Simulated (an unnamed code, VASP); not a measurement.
AlCl3: results and run times by method

The system is AlCl3 in a periodic box. A run at the HSE06-D3(BJ) level (4 atoms, 1×1×1 k mesh) finished in 26 s in the unnamed code, on one NVIDIA H100 GPU and 2 threads of an AMD EPYC 7R13 (Zen 3).

Cell: 4 atoms, edges of 13.592, 14.092 and 14.592 Å, angles of 90°. Single points, run with the unnamed code. Settings: a 1×1×1 k mesh; no spin polarisation. Hardware for each run: one NVIDIA H100 GPU and 2 threads of an AMD EPYC 7R13 (Zen 3).

Method        Basis        Gap (eV)  Largest force (eV/Å)  Wall time  Notes
LDA           PAW, 420 eV  5.48      0.397                 17 s       also forces
PBE           PAW, 420 eV  5.61      0.023                 13 s       also forces
r²SCAN        PAW, 500 eV  6.42      0.248                 20 s       also forces
HSE06-D3(BJ)  PAW, 420 eV  7.06      –                     26 s

No ratio to PBE is drawn for r²SCAN or HSE06-D3(BJ), since the runs differ in settings. From PBE to HSE06-D3(BJ) the gap goes from 5.61 to 7.06 eV.

The cell is the same as above. Single points with forces and stress, run with VASP 6.6.1. Settings: a 1×1×1 k mesh; no spin polarisation. Each run used 1 MPI rank on an Intel Xeon Platinum 8375C (Ice Lake).

Method        Basis                 Gap (eV)  Largest force (eV/Å)  Notes
PBE-D4        PAW (Al, Cl), 400 eV  5.63      0.033                 also fields on a grid
r²SCAN        PAW (Al, Cl), 440 eV  6.43      0.295
HSE06-D3(BJ)  PAW (Al, Cl), 400 eV  7.08      0.311                 also fields on a grid

From PBE-D4 to HSE06-D3(BJ) the gap goes from 5.63 to 7.08 eV.

Each step of the HSE06-D3(BJ) (VASP) run was launched with:
    mpirun -np 1 vasp_gam > vasp.out

Times are wall-clock times, each measured once on a host shared with other jobs, which makes it rough. Other jobs may have used the GPU too. The times of the unnamed code are those of a development build of December 2026. Gaps lie between the cell's highest filled and lowest empty level on the k mesh. The results hold for the settings shown, and need not be converged.
